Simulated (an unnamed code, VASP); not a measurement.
# The cost of calculations on Sr3AsN

The system is a crystal of composition Sr3AsN. A run at the HSE06 level (5 atoms, 4×4×4 k mesh) took 35 s in the unnamed code, on 4 threads of an Arm Neoverse V2.

Cell: 5 atoms, space group Pm-3m, edges of 5.087 Å, angles of 90°, 26.33 Å³ per atom. Single points with forces and stress, run with the unnamed code. Settings: a 4×4×4 k mesh; no spin polarisation.
- PBE (plane waves to 420 eV with PAW): 0.93 s on 4 threads of an Arm Neoverse V1; gap 0.47 eV, pressure 0.8 GPa
- r²SCAN (plane waves to 500 eV with PAW): 7.8 s on 2 threads of an Arm Neoverse N1; gap 0.80 eV, pressure 0.0 GPa
- HSE06 (plane waves to 420 eV with PAW; also bands on a path): 35 s on 4 threads of an Arm Neoverse V2; gap 1.25 eV, pressure −0.2 GPa
- LC-ωPBE (plane waves to 420 eV with PAW): 28 s on 4 threads of an Arm Neoverse V2; gap 5.65 eV, pressure −1.0 GPa
- PBE0 (plane waves to 420 eV with PAW; also bands on a path and fields on a grid): 35 s on 4 threads of an Arm Neoverse V2; gap 1.89 eV, pressure −0.2 GPa

No ratio to PBE is drawn for the higher levels, since the runs differ in hardware or settings. The gap is 0.78 eV wider with HSE06 than with PBE.

Starting cell: 5 atoms, space group Pm-3m, edges of 5.114 Å, angles of 90°, 26.75 Å³ per atom. Relaxation of cell and atoms, computed with VASP 6.6.1. Settings: plane waves to 660 eV with PAW (As, N, Sr_sv); a 4×4×4 k mesh; no spin polarisation; r²SCAN. Result: relaxed volume 26.47 Å³/atom, gap 0.77 eV.

The HSE06 run was launched with `dft run input.yaml --threads 4 --pin off --max-ram 5529MiB --backend cpu --events-out ev --progress --plain --runs-dir out`.

Times are wall-clock times, each measured once on a host shared with other jobs, which makes it rough. The times of the unnamed code are those of a development build of December 2026. Gaps are read on the k mesh, which can miss the band edges. Results belong to these settings; their convergence is not shown here.
